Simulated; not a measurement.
# Timings for GeNH4S: r²SCAN, CCSD(T) and more

GeNH4S (SMILES [NH2+]=[GeH][SH]) has 7 atoms, and is taken here with a charge of +1 and with spin multiplicity 1. A run at the CCSD(T)/def2-TZVP level (140 basis functions) finished in 36 s, on 1 thread of an Intel Xeon Platinum 8259CL (Cascade Lake).

Neighbour distances include: Ge–S 2.15 Å, Ge–N 1.75 Å, Ge–H 1.51 Å, S–H 1.34 Å. Single points, run with an electronic-structure code. Each one ran with 1 thread of an Intel Xeon Platinum 8259CL (Cascade Lake).
- r²SCAN-D4 (def2-SVP, 84 functions; no search from other starts): 1.9 s; energy −2531.61703 hartree
- HF (STO-3G, 36 functions): 0.32 s; energy −2500.86424 hartree

No ratio is drawn from the two times, since the runs differ in settings.

Another geometry was used too. Neighbour distances include: Ge–S 2.13 Å, Ge–N 1.74 Å, Ge–H 1.52 Å, S–H 1.36 Å. Single point, computed with an electronic-structure code. Settings: def2-TZVP (140 functions). CCSD(T) (15 frozen orbitals) took 36 s on 1 thread of an Intel Xeon Platinum 8259CL (Cascade Lake). Result: energy −2530.15933 hartree, correlation energy −0.66273 hartree.

The CCSD(T)/def2-TZVP run was launched with `dft run input.yaml --threads 1 --pin off --max-ram 2610MiB --events-out events.jsonl --progress --plain --runs-dir runs`.

Each time is the wall time of a single run on a host shared with other jobs, which makes it rough. The times of the program are those of a development build of December 2026. Unless noted, its times include a search for a lower state from other starts. The results hold for the settings shown, and need not be converged.
